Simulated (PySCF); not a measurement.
# C3H12ClFOSi4: results and run times by method

C3H12ClFOSi4 (SMILES C=C[SiH]([SiH2]Cl)[SiH](F)[SiH2]OC) has 22 atoms, and is taken here as neutral and with spin multiplicity 1. An NMR calculation at the B97-2/6-31G* level (184 basis functions) finished in 46 s in PySCF, on 1 thread of an AMD EPYC 7B13 (Zen 3). Every run below took under five minutes.

Neighbour distances include: Si–Cl 2.02 Å, Si–Si 2.35 to 2.37 Å, Si–F 1.61 Å, Si–O 1.61 Å. NMR calculation, run with PySCF 2.14.0 (with in-house routines). Settings: 6-31G* (184 functions); density fitting. B97-2 took 46 s on 1 thread of an AMD EPYC 7B13 (Zen 3). Result: mean C shielding 91.4 ppm, mean H shielding 27.09 ppm, HOMO–LUMO gap 5.81 eV.

Neighbour distances include: Si–Cl 2.02 Å, Si–Si 2.35 to 2.37 Å, Si–F 1.61 Å, Si–O 1.61 Å. NMR calculation, run with PySCF 2.14.0 (with in-house routines). Settings: 6-31G* (184 functions); density fitting. HCTH407 took 76 s on 1 thread of an AMD EPYC 7B13 (Zen 3). Result: mean C shielding 90.4 ppm, mean H shielding 26.98 ppm, HOMO–LUMO gap 4.07 eV.

Each time is the wall time of a single run on a host shared with other jobs, which makes it rough. The results hold for the settings shown, and need not be converged.
